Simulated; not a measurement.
# MgBH2I at 6 levels of theory: results, times and hardware

MgBH2I has 5 atoms, and is taken here as neutral and with spin multiplicity 1. A run at the CCSD(T)/def2-TZVPP level (141 basis functions) took 19 s, on 2 threads of an Arm Neoverse V2.

Neighbour distances: B–I 2.13 Å, Mg–B 2.27 Å, I–H 1.74 Å, Mg–H 1.71 Å. Single points, run with an electronic-structure code. Settings: def2-TZVPP (141 functions); core potential. Hardware for each run: 2 threads of an Arm Neoverse V2.

| Method | Energy (hartree) | Correlation energy (hartree) | HOMO–LUMO gap (eV) | Wall time | Notes |
| --- | --- | --- | --- | --- | --- |
| PBE-D4 | −523.49664 | – | – | 1.4 s |  |
| r²SCAN-D4 | −523.73847 | – | – | 2.9 s |  |
| B3LYP-D4 | −523.79680 | – | – | 1.9 s |  |
| PBE0-D4 | −523.53816 | – | 2.67 | 1.6 s |  |
| ωB97M-V | −523.61060 | – | – | 7.0 s |  |
| CCSD(T) | −522.76707 | −0.84097 | – | 19 s | 6 frozen orbitals |

At the same numerical settings on the same kind of machine, r²SCAN-D4 took about 2.1 times as long as PBE-D4, ωB97M-V about 5.2 times and CCSD(T) about 14 times.

The CCSD(T) run was launched with `dft run in.yaml --threads 2 --pin off --events-out ev --progress --plain --max-ram 4352MiB`.

Times are wall-clock times, each measured once on a host shared with other jobs, which makes it rough. The times of the program are those of a development build of December 2026. Unless noted, its times include a search for a lower state from other starts. Results belong to these settings; their convergence is not shown here.
